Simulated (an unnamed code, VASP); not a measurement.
# NaNbS2 at 2 levels of theory: results, times and hardware

The system is a crystal of composition NaNbS2. A relaxation of cell and atoms at the r²SCAN level (4 atoms, 12×12×12 k mesh) needed 1.8 min in the unnamed code, on 1 thread of an Intel Xeon 6975P-C (Granite Rapids).

Starting cell: 4 atoms, space group R3m, edges of 7.305 Å, angles of 27.5°, 18.32 Å³ per atom. Relaxation of cell and atoms, computed with the unnamed code. Settings: plane waves to 500 eV with PAW; a 12×12×12 k mesh; no spin polarisation. r²SCAN took 1.8 min on 1 thread of an Intel Xeon 6975P-C (Granite Rapids). Result: relaxed volume 18.36 Å³/atom, no gap.

Another cell: 4 atoms, space group R3m, edges of 3.400, 3.400 and 7.386 Å, angles of 103.3°, 103.3° and 60°, 17.83 Å³ per atom. Single point with forces, stress and populations, computed with VASP 6.6.1. Settings: plane waves to 500 eV with PAW (Na_pv, Nb_sv, S); a 6×6×6 k mesh; noncollinear spin; PBE+U+SOC (U = 2.33 eV on Nb). Result: pressure 3.5 GPa, largest force 0.080 eV/Å.

The r²SCAN run was launched with `dft run input.yaml --threads 1 --pin off --max-ram 2560MiB --backend cpu --events-out ev --progress --plain --runs-dir out`.

Times are wall-clock times, each measured once on a host shared with other jobs, which makes it rough. The times of the unnamed code are those of a development build of December 2026. Results belong to these settings; their convergence is not shown here.
